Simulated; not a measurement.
# What r²SCAN and CCSD(T) cost for C2H7BrGeSi

C2H7BrGeSi (SMILES C=[CH][GeH2][SiH2]Br) has 12 atoms, and is taken here as neutral and with spin multiplicity 1. A run at the CCSD(T)/def2-SVP level (145 basis functions) needed 89 s, on 2 threads of an Intel Xeon at 2.5 GHz (Skylake/Cascade Lake). Every run below took under five minutes.

Neighbour distances include: Si–Br 2.26 Å, Ge–Si 2.40 Å, Ge–C 1.95 Å, C–C 1.35 Å. Single points, computed with an electronic-structure code. Each one ran with 2 threads of an Intel Xeon at 2.5 GHz (Skylake/Cascade Lake).

| Method | Basis | Energy (hartree) | Correlation energy (hartree) | Wall time | Notes |
| --- | --- | --- | --- | --- | --- |
| MP2 | def2-TZVPP (298 functions) | −5017.57274 | −0.98152 | 36 s | 25 frozen orbitals |
| CCSD(T) | def2-SVP (145 functions) | −5016.72166 | −0.90131 | 89 s | 25 frozen orbitals |

No cost ratio is given, since the runs differ in settings.

Another geometry was used too. Neighbour distances include: Si–Br 2.22 Å, Ge–Si 2.34 Å, Ge–C 1.96 Å, C–C 1.32 Å. Single point, computed with an electronic-structure code. Settings: def2-SVP (145 functions); no search from other starts. r²SCAN-D4 took 6.3 s on 2 threads of an Intel Xeon at 2.5 GHz (Skylake/Cascade Lake). Result: energy −5020.27471 hartree, HOMO–LUMO gap 5.42 eV.

The CCSD(T)/def2-SVP run was launched with `dft run input.yaml --threads 2 --pin off --max-ram 5220MiB --events-out events.jsonl --progress --plain --runs-dir runs`.

Each time is the wall time of a single run on a shared host, where other jobs can slow it. The times of the program are those of a development build of December 2026. Unless noted, its times include a search for a lower state from other starts. Results belong to these settings; their convergence is not shown here.
